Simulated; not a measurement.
# C4H7Al: results and run times by method

C4H7Al (SMILES C1=[CH][AlH][CH2]C1) has 12 atoms, and is taken here as neutral and with spin multiplicity 1. A run at the CCSD(T)/def2-SVP level (109 basis functions) needed 6.9 s, on 2 threads of an Arm Neoverse V2. Every run below took under ten seconds.

Neighbour distances: Al–C 1.94 to 1.98 Å, C–C 1.36 to 1.55 Å, Al–H 1.60 Å, C–H 1.10 to 1.11 Å. Single points, computed with an electronic-structure code. Each one ran with 2 threads of an Arm Neoverse V2.

| Method | Basis | Energy (hartree) | Correlation energy (hartree) | HOMO–LUMO gap (eV) | Dipole (D) | Wall time | Notes |
| --- | --- | --- | --- | --- | --- | --- | --- |
| PBE0 | def2-TZVPD (254 functions) | −398.78931 | – | 6.22 | 0.74 | 8.7 s | also forces |
| MP2 | def2-TZVPP (264 functions) | −398.23422 | −0.73688 | – | – | 5.4 s | 9 frozen orbitals |
| CCSD(T) | def2-SVP (109 functions) | −397.92622 | −0.68118 | – | – | 6.9 s | 9 frozen orbitals |

No ratio to PBE0/def2-TZVPD is drawn for MP2/def2-TZVPP or CCSD(T)/def2-SVP, since the runs differ in settings.

Another geometry was used too. Neighbour distances: Al–C 1.96 to 2.00 Å, C–C 1.34 to 1.55 Å, Al–H 1.55 Å, C–H 1.09 to 1.10 Å. Single point, computed with an electronic-structure code. Settings: def2-SVP (109 functions); no search from other starts. r²SCAN-D4 took 2.1 s on 2 threads of an Arm Neoverse V2. Result: energy −398.71726 hartree.

The CCSD(T)/def2-SVP run was launched with `dft run input.yaml --threads 2 --pin off --max-ram 4350MiB --events-out events.jsonl --progress --plain --runs-dir runs`.

Times are wall-clock times, each measured once on a host shared with other jobs, which makes it rough. The times of the program are those of a development build of December 2026. Unless noted, its times include a search for a lower state from other starts. Results belong to these settings; their convergence is not shown here.
